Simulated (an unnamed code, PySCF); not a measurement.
# How long does PBE0 take for C4H11BSSi?

C4H11BSSi (SMILES C=CC[BH-]1C[S+]1[SiH3]) has 18 atoms, and is taken here as neutral and with spin multiplicity 1. An NMR calculation at the PBE0/pcSseg-1 level (188 basis functions) needed 42 s in PySCF, on 1 thread of an Arm Neoverse V1.

Neighbour distances include: Si–S 2.18 Å, C–S 1.84 Å, B–S 2.06 Å, C–C 1.32 to 1.49 Å. Single points, computed with the unnamed code. Each one ran with 4 threads of an Arm Neoverse V1.

| Method | Basis | Energy (hartree) | Notes |
| --- | --- | --- | --- |
| r²SCAN-D4 | def2-SVP (161 functions) | −871.03742 | no search from other starts |
| HF | STO-3G (54 functions) | −859.16852 |  |

Another geometry was used too. Neighbour distances include: Si–S 2.18 Å, C–S 1.84 Å, B–S 2.08 Å, C–C 1.32 to 1.49 Å. NMR calculation with field gradients and fields on a grid, computed with PySCF 2.14.0 (with in-house routines). Settings: pcSseg-1 (188 functions); density fitting. PBE0 took 42 s on 1 thread of an Arm Neoverse V1. Result: mean C shielding 102.3 ppm, mean H shielding 27.82 ppm, HOMO–LUMO gap 6.77 eV.

The r²SCAN-D4/def2-SVP run was launched with `dft run input.yaml --threads 4 --pin off --max-ram 7830MiB --events-out events.jsonl --progress --plain --runs-dir runs`.

Times are wall-clock times, each measured once on a host shared with other jobs, which makes it rough. The unnamed code was a development build of December 2026. The results hold for the settings shown, and need not be converged.
